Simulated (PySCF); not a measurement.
# C6H3F3O at 2 levels of theory: results, times and hardware

C6H3F3O (SMILES Oc1c(F)cc(F)cc1F) has 13 atoms, and is taken here as neutral and with spin multiplicity 1. A TDDFT calculation at the PBE0/def2-SVPD level (236 basis functions) finished in 52 s in PySCF, on 1 thread of an Arm Neoverse V1. Every run below took under five minutes.

Neighbour distances include: C–F 1.34 to 1.35 Å, C–O 1.35 Å, C–C 1.38 to 1.40 Å, O–H 0.97 Å. TDDFT calculations with polarisability, computed with PySCF 2.14.0 (with in-house routines). Settings: density fitting. Hardware for each run: 1 thread of an Arm Neoverse V1.

| Method | Basis | Lowest singlet excitation (eV) | HOMO–LUMO gap (eV) | Wall time | Notes |
| --- | --- | --- | --- | --- | --- |
| OLYP | aug-cc-pVDZ (257 functions) | 4.33 | 4.28 | 79 s | 6 singlets and 5 triplets; also fields on a grid |
| PBE0 | def2-SVPD (236 functions) | 5.19 | 6.26 | 52 s | 6 singlets and 2 triplets |

No ratio is drawn from the two times, since the runs differ in settings.

Each time is the wall time of a single run on a shared host, where other jobs can slow it. The results hold for the settings shown, and need not be converged.
